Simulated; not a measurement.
# Si2N2H4F2 at 2 levels of theory: results, times and hardware

Si2N2H4F2 (SMILES N=[SiH]N[SiH](F)F) has 10 atoms, and is taken here as neutral and with spin multiplicity 1. A run at the r²SCAN-D4/def2-SVP level (112 basis functions) took 4.2 s, on 2 threads of an Intel Xeon at 2.5 GHz (Skylake/Cascade Lake). Every run below took under ten seconds.

Neighbour distances: Si–F 1.60 Å, Si–N 1.61 to 1.73 Å, Si–H 1.44 to 1.45 Å, N–H 1.01 Å. Single points, run with an electronic-structure code. Hardware for each run: 2 threads of an Intel Xeon at 2.5 GHz (Skylake/Cascade Lake).
- r²SCAN-D4 (def2-SVP, 112 functions; no search from other starts): 4.2 s; energy −890.11286 hartree
- HF (STO-3G, 42 functions): 0.91 s; energy −877.09102 hartree

No cost ratio is given, since the runs differ in settings.

The r²SCAN-D4/def2-SVP run was launched with `dft run input.yaml --threads 2 --pin off --max-ram 4350MiB --events-out events.jsonl --progress --plain --runs-dir runs`.

Times are wall-clock times, each measured once on a host shared with other jobs, which makes it rough. The program was a development build of December 2026, and later builds may differ in speed. Unless noted, its times include a search for a lower state from other starts. The results hold for the settings shown, and need not be converged.
